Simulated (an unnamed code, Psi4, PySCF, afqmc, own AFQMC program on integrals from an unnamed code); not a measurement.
# How long does CCSDT(Q) take for P2H4?

P2H4 has 6 atoms, and is taken here as neutral and with spin multiplicity 1. A run at the CCSDT(Q)/cc-pVTZ level (124 basis functions) finished in 23 s in the unnamed code, on one NVIDIA H100 GPU and 2 threads of an AMD EPYC 7R13 (Zen 3).

Neighbour distances: P–P 2.23 Å, P–H 1.42 Å. Single points, run with the unnamed code.

| Method | Basis | Energy (hartree) | Correlation energy (hartree) | HOMO–LUMO gap (eV) | Wall time | Hardware | Notes |
| --- | --- | --- | --- | --- | --- | --- | --- |
| PBE | cc-pVTZ (124 functions) | −684.80003 | – | 4.83 | 4.4 s | 1 × NVIDIA H100 + 2 threads, AMD EPYC 7R13 (Zen 3) |  |
| r²SCAN | cc-pVTZ (124 functions) | −685.07007 | – | – | 5.5 s | 1 × NVIDIA H100 + 2 threads, AMD EPYC 7R13 (Zen 3) | also forces |
| HF | cc-pVDZ (56 functions) | −683.79310 | – | 12.91 | 1.9 s | 1 thread, Intel Xeon at 2.5 GHz | no search from other starts |
| B3LYP | cc-pVTZ (124 functions) | −685.16942 | – | – | 5.5 s | 1 × NVIDIA H100 + 2 threads, AMD EPYC 7R13 (Zen 3) |  |
| BHLYP | cc-pVTZ (124 functions) | −685.11849 | – | – | 5.5 s | 1 × NVIDIA H100 + 2 threads, AMD EPYC 7R13 (Zen 3) |  |
| ωB97M-V | cc-pVTZ (124 functions) | −685.06797 | – | 10.67 | 7.0 s | 1 × NVIDIA H100 + 2 threads, AMD EPYC 7R13 (Zen 3) | also forces |
| B2PLYP | cc-pVTZ (124 functions) | −684.87145 | – | – | 5.5 s | 1 × NVIDIA H100 + 2 threads, AMD EPYC 7R13 (Zen 3) | 10 frozen orbitals |
| MP2 | cc-pVDZ (56 functions) | −684.04447 | −0.25137 | – | 1.4 s | 1 thread, Intel Xeon at 2.5 GHz | 10 frozen orbitals; unrestricted |
| RPA@PBE | cc-pVTZ (124 functions) | −684.39959 | −0.60247 | – | 7.0 s | 1 × NVIDIA H100 + 2 threads, AMD EPYC 7R13 (Zen 3) | 10 frozen orbitals |
| CCSD(T) | cc-pVTZ (124 functions) | −684.20356 | −0.37912 | – | 4.6 s | 1 × NVIDIA H100 + 2 threads, AMD EPYC 7R13 (Zen 3) | 10 frozen orbitals; also forces |
| BCCD(T) | cc-pVTZ (124 functions) | −684.20363 | −0.37920 | – | 2.6 s | 1 × NVIDIA H100 + 2 threads, AMD EPYC 7R13 (Zen 3) | 10 frozen orbitals |
| CCSDT(Q) | cc-pVTZ (124 functions) | −684.20577 | −0.38134 | – | 23 s | 1 × NVIDIA H100 + 2 threads, AMD EPYC 7R13 (Zen 3) | 10 frozen orbitals |

No ratio to PBE/cc-pVTZ is drawn for the higher levels, because of different hardware or settings or a GPU on a shared host. CCSDT(Q)/cc-pVTZ lies 2.21 millihartree below CCSD(T)/cc-pVTZ.

Another geometry was used too. Neighbour distances: P–P 2.25 Å, P–H 1.43 Å. Single point, computed with afqmc (an in-house AFQMC program). Settings: def2-TZVP (98 functions); 14 correlated electrons; integrals made beforehand. AFQMC/CISD (phaseless, with the CISD trial state; statistical error 0.21 millihartree) result: energy −684.18169 hartree.

Neighbour distances: P–P 2.23 Å, P–H 1.42 Å. Single points, computed with Psi4 1.11. Settings: aug-cc-pVDZ (90 functions).

| Method | Energy (hartree) | Correlation energy (hartree) | HOMO–LUMO gap (eV) | Notes |
| --- | --- | --- | --- | --- |
| PBE | −684.77213 | – | 4.68 | also forces |
| r²SCAN | −685.04193 | – | 5.20 |  |
| HF | −683.79660 | – | 10.25 | also forces |
| HSE06 | −684.86921 | – | 5.74 | also forces |
| DSD-PBEP86 | −684.48033 | – | – | 10 frozen orbitals; density fitting for correlation |
| MP2 | −684.06238 | −0.26577 | – | 10 frozen orbitals |
| MP3 | −684.10214 | −0.30554 | – | 10 frozen orbitals |
| CCSD(T) | −684.11859 | −0.32199 | – | 10 frozen orbitals |

MP2 gives 83 % of the correlation energy of CCSD(T).

The geometry is the same as just above. Single points, run with PySCF 2.14.0. Settings: STO-6G (22 functions). Hardware for each run: 1 thread of an Arm Neoverse V1.

| Method | Energy (hartree) | Correlation energy (hartree) | HOMO–LUMO gap (eV) | Notes |
| --- | --- | --- | --- | --- |
| PBE | −682.30813 | – | 6.50 |  |
| r²SCAN | −682.62579 | – | 7.03 |  |
| B3LYP | −682.66782 | – | 8.35 |  |
| B2PLYP | −682.32268 | – | – | 10 frozen orbitals |
| MP2 | −681.47146 | −0.07714 | – | 10 frozen orbitals |
| CISD | −681.49927 | −0.10495 | – | 10 frozen orbitals |
| CCSD(T) | −681.50679 | −0.11246 | – | 10 frozen orbitals |
| CCSDTQ | −681.50696 | −0.11264 | – | 10 frozen orbitals |

CCSDTQ lies 0.17 millihartree below CCSD(T).

The CCSDT(Q)/cc-pVTZ run was launched with `dft run in.yaml --threads 2 --pin off --events-out ev --progress --plain --max-ram 24576MiB --backend cuda --devices 0, --max-vram 18GiB`.

Each time is the wall time of a single run on a host shared with other jobs, which makes it rough. Other jobs may have used the GPU too. The unnamed code was a development build of December 2026, and later builds may differ in speed. Unless noted, its times include a search for a lower state from other starts. The results hold for the settings shown, and need not be converged.
